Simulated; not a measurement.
# GdHg2Cd: results and run times by method

The system is a crystal of composition GdHg2Cd. A relaxation of cell and atoms at the r²SCAN level (4 atoms, 12×12×12 k mesh) finished in 5.8 min, on 1 thread of an Intel Xeon Platinum 8259CL (Cascade Lake). Every run below took under ten minutes.

Starting cell: 4 atoms, space group Fm-3m, edges of 5.088 Å, angles of 60°, 23.28 Å³ per atom. Relaxations of cell and atoms, computed with an electronic-structure code. Further output: populations. Settings: a 12×12×12 k mesh; spin-polarised.

| Method | Basis | Relaxed volume (Å³/atom) | Gap (eV) | Net moment (μB) | Wall time | Hardware |
| --- | --- | --- | --- | --- | --- | --- |
| PBE | PAW, 420 eV | 24.04 | none | 6.95 | 2.8 min | 1 thread, Arm Neoverse V2 |
| r²SCAN | PAW, 500 eV | 23.18 | none | 7.14 | 5.8 min | 1 thread, Intel Xeon Platinum 8259CL (Cascade Lake) |

No ratio is drawn from the two times, since the runs differ in hardware and settings.

The r²SCAN run was launched with `dft run input.yaml --threads 1 --pin off --max-ram 2560MiB --backend cpu --events-out ev --progress --plain --runs-dir out`.

Each time is the wall time of a single run on a host shared with other jobs, which makes it rough. The program was a development build of December 2026, and later builds may differ in speed. With spin, its times can include a search for a lower state. Some runs may not have reached the lowest state. The results hold for the settings shown, and need not be converged.
